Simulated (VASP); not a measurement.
# The cost of calculations on NiGe3

The system is a crystal of composition NiGe3. A run at the r²SCAN level (8 atoms, 12×12×2 k mesh) took 25 min in VASP, with 1 MPI rank on an Intel Xeon.

Cell: 8 atoms, space group P6_3/mmc, edges of 3.143, 3.143 and 15.487 Å, angles of 90°, 90° and 120°, 16.56 Å³ per atom. Single points with forces and stress, computed with VASP 6.6.1. Settings: a 12×12×2 k mesh; no spin polarisation.
- PBE (plane waves to 520 eV with PAW (Ge_d, Ni); also fields on a grid): 12 min with 1 MPI rank on an Intel Xeon Platinum 8259CL (Cascade Lake); no gap, pressure 0.1 GPa, largest force 0.011 eV/Å
- r²SCAN (plane waves to 660 eV with PAW (Ge_d, Ni)): 25 min with 1 MPI rank on an Intel Xeon; no gap, pressure −3.3 GPa, largest force 0.162 eV/Å

No cost ratio is given, since the runs differ in hardware and settings. The time of r²SCAN includes a first step with PBE, which took 8.4 min.

Each step of the r²SCAN run was launched with `mpirun -np 1 vasp_std > vasp.out`.

Each time is the wall time of a single run on a host shared with other jobs, which makes it rough. The results hold for the settings shown, and need not be converged.
